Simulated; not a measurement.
# How long does CCSD(T) take for C2H7ClOSi?

C2H7ClOSi (SMILES [SiH3]OCCCl) has 12 atoms, and is taken here as neutral and with spin multiplicity 1. A run at the CCSD(T)/def2-TZVPP level (275 basis functions) took 3.3 min, on 4 threads of an Arm Neoverse V2. Every run below took under five minutes.

Neighbour distances include: C–Cl 1.78 Å, Si–O 1.65 Å, C–O 1.41 Å, C–C 1.51 Å. Single points, run with an electronic-structure code. Each run used 4 threads of an Arm Neoverse V2.

| Method | Basis | Energy (hartree) | Correlation energy (hartree) | HOMO–LUMO gap (eV) | Dipole (D) | Wall time | Notes |
| --- | --- | --- | --- | --- | --- | --- | --- |
| PBE-D4 | def2-TZVPP (275 functions) | −904.92321 | – | 5.98 | 1.09 | 2.6 s | also forces |
| r²SCAN-D4 | def2-TZVPP (275 functions) | −905.30813 | – | 6.74 | 1.18 | 5.5 s | also forces |
| B3LYP-D4 | def2-TZVPP (275 functions) | −905.50987 | – | 7.97 | 1.16 | 5.5 s | also forces |
| PBE0-D4 | def2-TZVPP (275 functions) | −905.00467 | – | 8.43 | – | 3.4 s |  |
| ωB97X-V | def2-TZVPP (275 functions) | −905.29287 | – | 12.93 | – | 8.0 s |  |
| B2PLYP | def2-TZVPP (275 functions) | −905.07663 | – | – | – | 6.0 s | 13 frozen orbitals |
| MP2 | def2-QZVPP (521 functions) | −904.22159 | −0.96526 | – | – | 24 s | 13 frozen orbitals |
| CCSD(T) | def2-TZVPP (275 functions) | −904.21518 | −0.98850 | – | – | 3.3 min | 13 frozen orbitals |

At the same numerical settings on the same kind of machine, r²SCAN-D4/def2-TZVPP took about 2.1 times as long as PBE-D4/def2-TZVPP, and B3LYP-D4/def2-TZVPP about 2.1 times. No ratio to PBE-D4/def2-TZVPP is drawn for the other higher levels, since the runs differ in settings.

Neighbour distances at the start include: C–Cl 1.74 Å, Si–O 1.68 Å, C–O 1.41 Å, C–C 1.55 Å. Geometry optimisations, run with an electronic-structure code.

| Method | Basis | Energy (hartree) | Dipole (D) | Wall time | Hardware | Notes |
| --- | --- | --- | --- | --- | --- | --- |
| PBE-D4 | def2-SVP (113 functions) | −904.47519 | 1.18 | 8.5 s | 4 threads, Arm Neoverse V2 |  |
| r²SCAN | STO-3G (40 functions) | −894.89804 | 2.34 | 18 s | 1 thread, Intel Xeon Platinum 8375C (Ice Lake) | no search from other starts |
| PBE0 | def2-SVP (113 functions) | −904.55264 | 1.31 | 27 s | 2 threads, Arm Neoverse V1 |  |

No ratio to PBE-D4/def2-SVP is drawn for r²SCAN/STO-3G or PBE0/def2-SVP, since the runs differ in hardware and settings.

The CCSD(T)/def2-TZVPP run was launched with `dft run in.yaml --threads 4 --pin off --events-out ev --progress --plain --max-ram 10444MiB`.

Each time is the wall time of a single run on a shared host, where other jobs can slow it. The program was a development build of December 2026, and later builds may differ in speed. Unless noted, its times include a search for a lower state from other starts. Results belong to these settings; their convergence is not shown here.
